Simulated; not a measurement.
What HF and r²SCAN cost for CH5BFLiSi

CH5BFLiSi has 10 atoms, and is taken here as neutral and with spin multiplicity 1. A run at the r²SCAN-D4/def2-SVP level (94 basis functions) took 2.8 s, on 2 threads of an Intel Xeon at 2.5 GHz (Skylake/Cascade Lake). Every run below took under ten seconds.

Neighbour distances include: Si–C 1.78 Å, B–Si 1.93 Å, Li–Si 2.90 Å, Li–F 1.55 Å. Single points, computed with an electronic-structure code. Each one ran with 2 threads of an Intel Xeon at 2.5 GHz (Skylake/Cascade Lake).

Method     Basis                    Energy (hartree)  Wall time  Notes
r²SCAN-D4  def2-SVP (94 functions)  −462.44707        2.8 s      no search from other starts
HF         STO-3G (34 functions)    −455.59532        0.61 s

No ratio is drawn from the two times, since the runs differ in settings.

The r²SCAN-D4/def2-SVP run was launched with:
    dft run input.yaml --threads 2 --pin off --max-ram 4350MiB --events-out events.jsonl --progress --plain --runs-dir runs

Each time is the wall time of a single run on a host shared with other jobs, which makes it rough. The program was a development build of December 2026, and later builds may differ in speed. Unless noted, its times include a search for a lower state from other starts. The results hold for the settings shown, and need not be converged.
